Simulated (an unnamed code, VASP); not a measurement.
Be2ZrTe4: results and run times by method

The system is a crystal of composition Be2ZrTe4. A relaxation of cell and atoms at the r²SCAN+rVV10 level (7 atoms, 6×4×4 k mesh) finished in 2.6 min in the unnamed code, on 4 threads of an Arm Neoverse V2.

Starting cell: 7 atoms, space group P2/m, edges of 3.767, 6.545 and 6.928 Å, angles of 103.2°, 90° and 90°, 23.76 Å³ per atom. Relaxation of cell and atoms, run with the unnamed code. Settings: plane waves to 500 eV with PAW; a 6×4×4 k mesh; no spin polarisation. r²SCAN+rVV10 took 2.6 min on 4 threads of an Arm Neoverse V2. Result: relaxed volume 25.75 Å³/atom, no gap.

The cell is the same as at the start above. Single point with forces, stress and fields on a grid, computed with VASP 6.6.1. Settings: plane waves to 600 eV with PAW (Be, Te, Zr_sv); a 6×4×4 k mesh; no spin polarisation; PBEsol. Result: no gap, pressure 0.1 GPa, largest force 0.023 eV/Å.

The r²SCAN+rVV10 run was launched with:
    dft run input.yaml --threads 4 --pin off --max-ram 4608MiB --backend cpu --events-out ev --progress --plain --runs-dir out

Times are wall-clock times, each measured once on a shared host, where other jobs can slow it. The unnamed code was a development build of December 2026, and later builds may differ in speed. Results belong to these settings; their convergence is not shown here.
